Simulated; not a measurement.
# Timings for MgSnH4: PBE, CCSD(T) and more

MgSnH4 has 6 atoms, and is taken here as neutral and with spin multiplicity 1. A run at the CCSD(T)/def2-TZVPP level (138 basis functions) finished in 31 s, on 2 threads of an Arm Neoverse V1. Every run below took under a minute.

Neighbour distances: Sn–H 1.70 to 1.71 Å. No bond of normal length joins Mg and SnH4, which come within 3.89 Å. Single points, run with an electronic-structure code. Settings: def2-TZVPP (138 functions); core potential. Hardware for each run: 2 threads of an Arm Neoverse V1.

| Method | Energy (hartree) | Correlation energy (hartree) | HOMO–LUMO gap (eV) | Wall time | Notes |
| --- | --- | --- | --- | --- | --- |
| PBE-D4 | −416.59720 | – | – | 1.3 s |  |
| r²SCAN-D4 | −416.77708 | – | – | 3.0 s |  |
| B3LYP-D4 | −416.84606 | – | – | 1.9 s |  |
| PBE0-D4 | −416.63095 | – | 4.61 | 1.8 s |  |
| ωB97M-V | −416.65924 | – | – | 7.0 s |  |
| CCSD(T) | −415.83035 | −0.58260 | – | 31 s | 5 frozen orbitals |

At the same numerical settings on the same kind of machine, r²SCAN-D4 took about 2.3 times as long as PBE-D4, ωB97M-V about 5.4 times and CCSD(T) about 23 times.

The CCSD(T) run was launched with `dft run in.yaml --threads 2 --pin off --events-out ev --progress --plain --max-ram 4352MiB`.

Each time is the wall time of a single run on a host shared with other jobs, which makes it rough. The program was a development build of December 2026, and later builds may differ in speed. Unless noted, its times include a search for a lower state from other starts. Results belong to these settings; their convergence is not shown here.
